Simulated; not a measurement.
# CH3AlNS: results and run times by method

CH3AlNS has 7 atoms, and is taken here with a charge of +1 and with spin multiplicity 1. A run at the CCSD(T)/def2-TZVPP level (188 basis functions) needed 37 s, on 2 threads of an Arm Neoverse V2. Every run below took under a minute.

Neighbour distances include: Al–S 2.13 Å, Al–C 2.07 Å, C–N 1.14 Å, S–H 1.35 Å. Single points, run with an electronic-structure code. Settings: def2-TZVPP (188 functions). Hardware for each run: 2 threads of an Arm Neoverse V2.

| Method | Energy (hartree) | Correlation energy (hartree) | HOMO–LUMO gap (eV) | Wall time | Notes |
| --- | --- | --- | --- | --- | --- |
| PBE-D4 | −734.67159 | – | – | 1.7 s |  |
| r²SCAN-D4 | −734.98300 | – | – | 3.7 s |  |
| B3LYP-D4 | −735.14195 | – | – | 2.4 s |  |
| PBE0-D4 | −734.72716 | – | 5.12 | 2.3 s |  |
| ωB97M-V | −735.02384 | – | – | 8.5 s |  |
| CCSD(T) | −733.99759 | −0.63571 | – | 37 s | 12 frozen orbitals |

On like hardware and at like settings, r²SCAN-D4 took about 2.2 times as long as PBE-D4, ωB97M-V about 5.0 times and CCSD(T) about 21 times.

The CCSD(T) run was launched with `dft run in.yaml --threads 2 --pin off --events-out ev --progress --plain --max-ram 4352MiB`.

Each time is the wall time of a single run on a shared host, where other jobs can slow it. The times of the program are those of a development build of December 2026. Unless noted, its times include a search for a lower state from other starts. Results belong to these settings; their convergence is not shown here.
